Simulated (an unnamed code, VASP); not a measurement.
# Mg31O33: results and run times by method

The system is a supercell of composition Mg31O33 with a charge of −2 per cell. A run at the HSE06 level (64 atoms, 1×1×1 shifted k mesh) took 34 s in the unnamed code, on one NVIDIA GB300 GPU and 8 threads of an Arm Neoverse V2.

Cell: 64 atoms, edges of 8.429 Å, angles of 90°, 9.36 Å³ per atom. Single point with forces, populations and analysis of states, run with the unnamed code. Settings: plane waves to 420 eV with PAW; a 1×1×1 shifted k mesh; no spin polarisation; symmetry off. HSE06 took 34 s on one NVIDIA GB300 GPU and 8 threads of an Arm Neoverse V2. Result: gap 1.85 eV, largest force 0.180 eV/Å.

The cell is the same as above. Single point with forces and stress, computed with VASP 6.6.1. Settings: plane waves to 520 eV with PAW (Mg, O); a 1×1×1 shifted k mesh; no spin polarisation; symmetry off; PBEsol. Result: no gap, largest force 0.019 eV/Å.

The HSE06 run was launched with `dft run in.yaml --threads 8 --pin off --max-ram 118750MiB --runs-dir r --events-out ev --progress --plain --backend cuda --devices 0,`.

Each time is the wall time of a single run on a host shared with other jobs, which makes it rough. Other jobs may have used the GPU too. The times of the unnamed code are those of a development build of December 2026. Gaps lie between the cell's highest filled and lowest empty level on the k mesh. The 1×1×1 mesh is coarse, and a denser one would cost more. The results hold for the settings shown, and need not be converged.
